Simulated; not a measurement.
# The cost of calculations on NaLa16O24

The system is a supercell of composition NaLa16O24 with a charge of +1 per cell. A run at the HSE06 level (41 atoms, 1×1×1 shifted k mesh) needed 87 s, on 8 threads of an Arm Neoverse V2, building on an earlier run. Every run below took under five minutes.

Cell: 41 atoms, edges of 7.881, 7.881 and 12.376 Å, angles of 90°, 90° and 120°, 16.24 Å³ per atom. Single points with forces, computed with an electronic-structure code. Settings: a 1×1×1 shifted k mesh; no spin polarisation. Each one ran with 8 threads of an Arm Neoverse V2.

| Method | Basis | Gap (eV) | Largest force (eV/Å) | Wall time | Notes |
| --- | --- | --- | --- | --- | --- |
| PBE | PAW (an earlier set), 550 eV | 3.99 | 0.018 | 8.9 s |  |
| r²SCAN | PAW (an earlier set), 500 eV | 4.38 | 0.071 | 12 s |  |
| HSE06 | PAW (an earlier set), 420 eV | 5.48 | 0.169 | 87 s | started from an earlier run; also populations and analysis of states |

No ratio to PBE is drawn for r²SCAN or HSE06, since the runs differ in settings.

The HSE06 run was launched with `dft run input.yaml --threads 8 --pin off --max-ram 18841MiB --backend cpu --events-out ev --progress --plain --runs-dir out`.

Times are wall-clock times, each measured once on a host shared with other jobs, which makes it rough. The times of the program are those of a development build of December 2026. Gaps lie between the cell's highest filled and lowest empty level on the k mesh. The 1×1×1 mesh is coarse, and a denser one would cost more. The results hold for the settings shown, and need not be converged.
